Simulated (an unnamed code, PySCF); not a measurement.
# C5H11NO at 2 levels of theory: results, times and hardware

C5H11NO (SMILES CCCCC(N)=O) has 18 atoms, and is taken here as neutral and with spin multiplicity 3, which need not be its ground state. A run at the B3LYP-D4/def2-TZVP level (283 basis functions) finished in 34 s in the unnamed code, on 4 threads of an Arm Neoverse V1.

Neighbour distances include: C–O 1.22 Å, C–N 1.36 Å, C–C 1.52 to 1.53 Å, N–H 1.00 to 1.01 Å. Single point with forces, run with the unnamed code. Settings: def2-TZVP (283 functions); unrestricted. B3LYP-D4 took 34 s on 4 threads of an Arm Neoverse V1. Result: energy −327.12028 hartree, dipole 2.01 D.

Another geometry was used too. Neighbour distances include: C–O 1.21 Å, C–N 1.36 Å, C–C 1.52 to 1.53 Å, N–H 1.00 to 1.01 Å. Single point, run with PySCF 2.14.0. Settings: 6-31G* (120 functions); unrestricted; PBE. Result: energy −326.52334 hartree, dipole 2.39 D.

The B3LYP-D4/def2-TZVP run was launched with `dft run input.yaml --threads 4 --pin off --max-ram 11264MiB --backend cpu --events-out ev --progress --plain --runs-dir out`.

Times are wall-clock times, each measured once on a shared host, where other jobs can slow it. The unnamed code was a development build of December 2026, and later builds may differ in speed. Unless noted, its times include a search for a lower state from other starts. Results belong to these settings; their convergence is not shown here.
